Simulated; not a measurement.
# B16P16H36: results and run times by method

B16P16H36 has 68 atoms, and is taken here as neutral and with spin multiplicity 1. A run at the PBE0-D4/def2-SVP level (692 basis functions) finished in 7.5 s, on one NVIDIA H100 GPU and 4 threads of an AMD EPYC 7R13 (Zen 3), building on an earlier run. Every run below took under ten seconds.

Neighbour distances: B–P 1.95 to 2.00 Å, P–H 1.42 to 1.43 Å, B–H 1.21 to 1.22 Å. Single points, computed with an electronic-structure code. Settings: def2-SVP (692 functions); no search from other starts; density fitting; started from an earlier run. Each run used one NVIDIA H100 GPU and 4 threads of an AMD EPYC 7R13 (Zen 3).

| Method | Energy (hartree) | HOMO–LUMO gap (eV) | Dipole (D) | Wall time | Notes |
| --- | --- | --- | --- | --- | --- |
| PBE-D4 | −5876.53967 | 2.80 | – | 3.8 s |  |
| r²SCAN-D4 | −5879.00408 | 3.15 | 14.08 | 7.5 s | also forces |
| PBE0-D4 | −5877.19034 | 4.54 | 14.49 | 7.5 s | also forces |

No ratio to PBE-D4 is drawn for r²SCAN-D4 or PBE0-D4, since the runs differ in settings.

The PBE0-D4 run was launched with `dft run in.yaml --threads 4 --pin off --events-out ev --progress --plain --max-ram 46080MiB --backend cuda --devices 0, --max-vram 37GiB`.

Each time is the wall time of a single run on a host shared with other jobs, which makes it rough. Other jobs may have used the GPU too. The times of the program are those of a development build of December 2026. Results belong to these settings; their convergence is not shown here.
